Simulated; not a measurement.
# How long does PBE0 take for TiSiH4Cl2F2?

TiSiH4Cl2F2 has 10 atoms, and is taken here as neutral and with spin multiplicity 1. A geometry optimisation at the PBE0/def2-SVP level (133 basis functions) finished in 37 s, on 4 threads of an Arm Neoverse V1.

Neighbour distances at the start: Ti–Cl 2.17 Å, Ti–F 1.71 to 1.78 Å, Si–H 1.47 to 1.49 Å. No bond of normal length joins TiCl2F2 and SiH4, which come within 2.13 Å. Geometry optimisation, computed with an electronic-structure code. Settings: def2-SVP (133 functions). PBE0 took 37 s on 4 threads of an Arm Neoverse V1. Result: energy −2260.23819 hartree, dipole 0.09 D.

Neighbour distances at the start: Ti–Cl 2.20 to 2.32 Å, Ti–F 1.73 to 1.74 Å, Si–H 1.48 to 1.50 Å. No bond of normal length joins TiCl2F2 and SiH4, which come within 2.48 Å. Geometry optimisation, computed with an electronic-structure code. Settings: def2-SVP (133 functions). revPBE-D4 took 27 s on 4 threads of an Arm Neoverse V1. Result: energy −2260.70478 hartree, dipole 0.07 D.

The PBE0 run was launched with `dft run input.yaml --threads 4 --pin off --max-ram 5120MiB --backend cpu --events-out ev --progress --plain --runs-dir out`.

Each time is the wall time of a single run on a shared host, where other jobs can slow it. The program was a development build of December 2026, and later builds may differ in speed. Unless noted, its times include a search for a lower state from other starts. The results hold for the settings shown, and need not be converged.
